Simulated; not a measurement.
# How long does B2GP-PLYP take for Ba2Te?

Ba2Te has 3 atoms, and is taken here with a charge of −1 and with spin multiplicity 2. A run at the B2GP-PLYP/def2-SVPD level (101 basis functions) took 15 s, on 4 threads of an Arm Neoverse V1. Every run below took under a minute.

Neighbour distances: Ba–Ba 4.05 Å, Ba–Te 3.13 Å. Single points, computed with an electronic-structure code. Settings: unrestricted; no search from other starts; core potential. Each run used 4 threads of an Arm Neoverse V1.

| Method | Basis | Energy (hartree) | Wall time | Notes |
| --- | --- | --- | --- | --- |
| PBE-D4 | def2-TZVPD (139 functions) | −319.14902 | 3.7 s | started from an earlier run |
| r²SCAN-D4 | def2-TZVPD (139 functions) | −319.23739 | 28 s | started from an earlier run |
| PBE0-D4 | def2-TZVPD (139 functions) | −319.12611 | 4.0 s | started from an earlier run |
| B2GP-PLYP | def2-SVPD (101 functions) | −318.43391 | 15 s | 4 frozen orbitals |

No ratio to PBE-D4/def2-TZVPD is drawn for r²SCAN-D4/def2-TZVPD, PBE0-D4/def2-TZVPD or B2GP-PLYP/def2-SVPD, because of different settings or a start from an earlier run. The highest filled level lies above zero in at least one run, where the extra charge is then held only by the finite basis. ⟨S²⟩ of the unrestricted determinant reaches 1.09, against 0.75 for a pure spin state.

The B2GP-PLYP/def2-SVPD run was launched with `dft run in.yaml --threads 4 --pin off --events-out ev --progress --plain --max-ram 3916MiB`.

Times are wall-clock times, each measured once on a host shared with other jobs, which makes it rough. The program was a development build of December 2026, and later builds may differ in speed. Results belong to these settings; their convergence is not shown here.
